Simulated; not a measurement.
# Timings for CHF2GaO: HF and r²SCAN

CHF2GaO has 6 atoms, and is taken here as neutral and with spin multiplicity 1. A run at the r²SCAN-D4/def2-SVP level (93 basis functions) took 1.6 s, on 2 threads of an Arm Neoverse V1. Every run below took under ten seconds.

Neighbour distances: Ga–F 1.88 Å, C–F 1.35 Å, C–O 1.18 Å, C–H 1.09 Å. No bond of normal length joins CHFO and GaF, which come within 2.35 Å. Single points, computed with an electronic-structure code. Each one ran with 2 threads of an Arm Neoverse V1.
- r²SCAN-D4 (def2-SVP, 93 functions; no search from other starts): 1.6 s; energy −2237.88014 hartree
- HF (STO-3G, 39 functions): 0.87 s; energy −2208.68061 hartree

No ratio is drawn from the two times, since the runs differ in settings.

The r²SCAN-D4/def2-SVP run was launched with `dft run input.yaml --threads 2 --pin off --max-ram 4350MiB --events-out events.jsonl --progress --plain --runs-dir runs`.

Times are wall-clock times, each measured once on a shared host, where other jobs can slow it. The program was a development build of December 2026, and later builds may differ in speed. Unless noted, its times include a search for a lower state from other starts. The results hold for the settings shown, and need not be converged.
